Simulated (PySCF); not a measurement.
# What WP04 and PBE0 cost for C8H7FO2

C8H7FO2 (SMILES COC(=O)c1ccc(F)cc1) has 18 atoms, and is taken here as neutral and with spin multiplicity 1. An NMR calculation at the PBE0/pcSseg-1 level (222 basis functions) needed 65 s in PySCF, on 1 thread of an Arm Neoverse N1. Every run below took under five minutes.

Neighbour distances: C–F 1.33 Å, C–O 1.21 to 1.42 Å, C–C 1.39 to 1.48 Å, C–H 1.09 to 1.10 Å. NMR calculations, run with PySCF 2.14.0 (with in-house routines). Settings: density fitting.
- PBE0 (pcSseg-1, 222 functions; continuum solvent, dimethylsulfoxide): 65 s on 1 thread of an Arm Neoverse N1; mean C shielding 53.5 ppm, mean H shielding 24.97 ppm, HOMO–LUMO gap 6.11 eV
- WP04 (pcSseg-2, 494 functions): 2.1 min on 2 threads of an Intel Xeon Platinum 8488C (Sapphire Rapids); mean C shielding 37.0 ppm, mean H shielding 25.69 ppm, HOMO–LUMO gap 5.09 eV
- ωB97X-D (pcSseg-1, 222 functions; continuum solvent, chloroform): 91 s on 1 thread of an Arm Neoverse N1; mean C shielding 52.6 ppm, mean H shielding 25.13 ppm, HOMO–LUMO gap 9.57 eV

No ratio to PBE0/pcSseg-1 is drawn for WP04/pcSseg-2 or ωB97X-D/pcSseg-1, since the runs differ in hardware or settings.

Each time is the wall time of a single run on a shared host, where other jobs can slow it. Results belong to these settings; their convergence is not shown here.
